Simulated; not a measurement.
What r²SCAN and PBE0 cost for Si2NH5

Si2NH5 has 8 atoms, and is taken here as neutral and with spin multiplicity 3, which need not be its ground state. A geometry optimisation at the PBE0/def2-SVP level (75 basis functions) finished in 37 s, on one NVIDIA H100 GPU and 1 thread of an AMD EPYC 7R13 (Zen 3). Every run below took under a minute.

Neighbour distances at the start: Si–Si 2.75 Å, Si–N 1.63 to 1.71 Å, Si–H 1.42 to 1.53 Å, N–H 1.03 Å. Geometry optimisation, computed with an electronic-structure code. Settings: def2-SVP (75 functions); unrestricted. PBE0 took 37 s on one NVIDIA H100 GPU and 1 thread of an AMD EPYC 7R13 (Zen 3). Result: energy −636.13988 hartree, dipole 0.95 D.

Another geometry was used too. Neighbour distances: Si–Si 2.28 Å, Si–N 1.74 Å, Si–H 1.47 Å, N–H 1.01 Å. Single point, run with an electronic-structure code. Settings: def2-SVP (75 functions); unrestricted; no search from other starts. r²SCAN-D4 took 4.2 s on 1 thread of an Arm Neoverse V2. Result: energy −636.26902 hartree.

The PBE0 run was launched with:
    dft run in.yaml --threads 1 --pin off --events-out ev --progress --plain --max-ram 24576MiB --backend cuda --devices 0, --max-vram 18GiB

Each time is the wall time of a single run on a shared host, where other jobs can slow it. Other jobs may have used the GPU too. The program was a development build of December 2026, and later builds may differ in speed. Unless noted, its times include a search for a lower state from other starts. The results hold for the settings shown, and need not be converged.
